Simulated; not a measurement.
# How long does RPA@PBE take for SnSe2?

SnSe2 has 3 atoms, and is taken here as neutral and with spin multiplicity 3, which need not be its ground state. A run at the RPA@PBE/def2-TZVP level (146 basis functions) finished in 4.8 s, on 4 threads of an Arm Neoverse V1, building on an earlier run. Every run below took under ten seconds.

Neighbour distances: Sn–Se 2.76 Å, Se–Se 2.29 Å. Single points, computed with an electronic-structure code. Settings: def2-TZVP (146 functions); unrestricted; no search from other starts; core potential; started from an earlier run. Each run used 4 threads of an Arm Neoverse V1.

| Method | Energy (hartree) | Correlation energy (hartree) | Wall time | Notes |
| --- | --- | --- | --- | --- |
| PBE-D4 | −5016.74679 | – | 2.4 s |  |
| revPBE-D4 | −5017.12063 | – | 2.5 s |  |
| r²SCAN-D4 | −5017.51531 | – | 6.5 s |  |
| HF | −5013.09239 | – | 3.9 s |  |
| B3LYP-D4 | −5017.60395 | – | 4.6 s |  |
| PBE0-D4 | −5016.89846 | – | 4.8 s |  |
| PBE-QIDH | −5016.05302 | – | 7.0 s | 22 frozen orbitals |
| MP2 | −5013.90454 | −0.81214 | 4.1 s | 22 frozen orbitals |
| RPA@PBE | −5014.20767 | −1.16943 | 4.8 s | 22 frozen orbitals |

No ratio to PBE-D4 is drawn for the higher levels, because of a start from an earlier run.

The RPA@PBE run was launched with `dft run in.yaml --threads 4 --pin off --events-out ev --progress --plain --max-ram 3916MiB`.

Times are wall-clock times, each measured once on a host shared with other jobs, which makes it rough. The times of the program are those of a development build of December 2026. The results hold for the settings shown, and need not be converged.
